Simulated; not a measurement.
# Timings for BeGa31P32: PBEsol and HSE06

The system is a supercell of composition BeGa31P32. A run at the HSE06 level (64 atoms, 1×1×1 shifted k mesh) took 79 s, on one NVIDIA GB300 GPU and 8 threads of an Arm Neoverse V2. Every run below took under five minutes.

Cell: 64 atoms, edges of 10.877 Å, angles of 90°, 20.11 Å³ per atom. Single point with forces, populations and analysis of states, computed with an electronic-structure code. Settings: plane waves to 420 eV with PAW; a 1×1×1 shifted k mesh; spin-polarised; symmetry off. HSE06 took 79 s on one NVIDIA GB300 GPU and 8 threads of an Arm Neoverse V2. Result: largest force 0.112 eV/Å.

At one k point in this cell, the results of HSE06 may be off.

Starting cell: 64 atoms, edges of 10.877 Å, angles of 90°, 20.11 Å³ per atom. Its atoms' positions may differ from those above. Relaxation of the atoms, run with an electronic-structure code. Further output: populations. Settings: plane waves to 420 eV with PAW; a 1×1×1 shifted k mesh; spin-polarised; symmetry off. PBEsol took 8.7 s on one NVIDIA GB300 GPU and 8 threads of an Arm Neoverse V2. Result: gap 0.02 eV, net moment 0.69 μB.

The HSE06 run was launched with `dft run in.yaml --threads 8 --pin off --max-ram 118750MiB --runs-dir r --events-out ev --progress --plain --backend cuda --devices 0,`.

Each time is the wall time of a single run on a host shared with other jobs, which makes it rough. Other jobs may have used the GPU too. The program was a development build of December 2026, and later builds may differ in speed. With spin, its times can include a search for a lower state. Gaps lie between the cell's highest filled and lowest empty level on the k mesh. Results belong to these settings; their convergence is not shown here.
